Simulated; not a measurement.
# Timings for GeHF3: PBE, BCCD(T) and more

GeHF3 has 5 atoms, and is taken here as neutral and with spin multiplicity 3, which need not be its ground state. A run at the BCCD(T)/ANO-RCC-VTZP level (147 basis functions) needed 21 s, on one NVIDIA H100 GPU and 2 threads of an AMD EPYC 7R13 (Zen 3). Every run below took under a minute.

Neighbour distances: Ge–F 1.71 Å, Ge–H 1.52 Å. Single points, run with an electronic-structure code. Settings: def2-TZVP (147 functions); unrestricted; no search from other starts. Each one ran with 2 threads of an AMD EPYC 7R13 (Zen 3).

| Method | Energy (hartree) | Wall time | Notes |
| --- | --- | --- | --- |
| PBE-D4 | −2376.51336 | 2.2 s | started from an earlier run |
| r²SCAN-D4 | −2376.96751 | 4.8 s | started from an earlier run |
| PBE0-D4 | −2376.53797 | 3.4 s |  |

No ratio to PBE-D4 is drawn for r²SCAN-D4 or PBE0-D4, because of different settings or a start from an earlier run.

Neighbour distances: Ge–F 1.71 Å, Ge–H 1.52 Å. Single points, run with an electronic-structure code. Settings: unrestricted.

| Method | Basis | Energy (hartree) | Correlation energy (hartree) | Dipole (D) | Wall time | Hardware | Notes |
| --- | --- | --- | --- | --- | --- | --- | --- |
| PBEsol-D4 | def2-SVPD (115 functions) | −2373.52934 | – | 1.75 | 6.5 s | 2 threads, AMD EPYC 7R13 (Zen 3) | density fitting; also forces |
| BCCD(T) | ANO-RCC-VTZP (147 functions) | −2397.45638 | −1.27745 | – | 21 s | 1 × NVIDIA H100 + 2 threads, AMD EPYC 7R13 (Zen 3) | 12 frozen orbitals |

No ratio is drawn from the two times, since the runs differ in hardware and settings.

The BCCD(T)/ANO-RCC-VTZP run was launched with `dft run in.yaml --threads 2 --pin off --events-out ev --progress --plain --max-ram 22528MiB --backend cuda --devices 0, --max-vram 18GiB`.

Times are wall-clock times, each measured once on a shared host, where other jobs can slow it. Other jobs may have used the GPU too. The times of the program are those of a development build of December 2026. Unless noted, its times include a search for a lower state from other starts. The results hold for the settings shown, and need not be converged.
